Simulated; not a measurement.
# C4H10Cl3GeN: results and run times by method

C4H10Cl3GeN has 19 atoms, and is taken here with a charge of +1 and with spin multiplicity 2. A run at the PBE0-D4/def2-TZVP level (374 basis functions) finished in 30 s, on 4 threads of an Arm Neoverse V2. Every run below took under a minute.

Neighbour distances include: Ge–Cl 2.16 to 2.18 Å, Ge–N 1.82 Å, C–N 1.48 Å, C–C 1.54 Å. Single points, run with an electronic-structure code. Settings: def2-TZVP (374 functions); unrestricted; no search from other starts. Each one ran with 4 threads of an Arm Neoverse V2.

| Method | Energy (hartree) | Wall time | Notes |
| --- | --- | --- | --- |
| PBE-D4 | −3669.60419 | 16 s | started from an earlier run |
| PBE0-D4 | −3669.78851 | 30 s |  |

No ratio is drawn from the two times, since the runs differ in settings.

The PBE0-D4 run was launched with `dft run in.yaml --threads 4 --pin off --events-out ev --progress --plain --max-ram 6963MiB`.

Times are wall-clock times, each measured once on a host shared with other jobs, which makes it rough. The program was a development build of December 2026, and later builds may differ in speed. The results hold for the settings shown, and need not be converged.
